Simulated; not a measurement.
# C7H10O at 3 levels of theory: results, times and hardware

C7H10O (SMILES C=C1CCC(=O)C1C) has 18 atoms, and is taken here as neutral and with spin multiplicity 1. A run at the CCSD(T)/def2-SVP level (162 basis functions) took 2.4 min, on 2 threads of an Arm Neoverse V1. Every run below took under five minutes.

Neighbour distances: C–O 1.21 Å, C–C 1.34 to 1.54 Å, C–H 1.10 to 1.12 Å. Single points, computed with an electronic-structure code. Each run used 2 threads of an Arm Neoverse V1.

| Method | Basis | Energy (hartree) | Correlation energy (hartree) | Wall time | Notes |
| --- | --- | --- | --- | --- | --- |
| MP2 | def2-TZVPP (388 functions) | −347.25409 | −1.38230 | 31 s | 8 frozen orbitals |
| CCSD(T) | def2-SVP (162 functions) | −346.73309 | −1.24563 | 2.4 min | 8 frozen orbitals |

No cost ratio is given, since the runs differ in settings.

Another geometry was used too. Neighbour distances: C–O 1.20 Å, C–C 1.32 to 1.53 Å, C–H 1.08 to 1.10 Å. Single point, run with an electronic-structure code. Settings: def2-SVP (162 functions); no search from other starts. r²SCAN-D4 took 5.4 s on 2 threads of an Arm Neoverse V1. Result: energy −347.51111 hartree, HOMO–LUMO gap 4.28 eV.

The CCSD(T)/def2-SVP run was launched with `dft run input.yaml --threads 2 --pin off --max-ram 5220MiB --events-out events.jsonl --progress --plain --runs-dir runs`.

Times are wall-clock times, each measured once on a host shared with other jobs, which makes it rough. The program was a development build of December 2026, and later builds may differ in speed. Unless noted, its times include a search for a lower state from other starts. The results hold for the settings shown, and need not be converged.
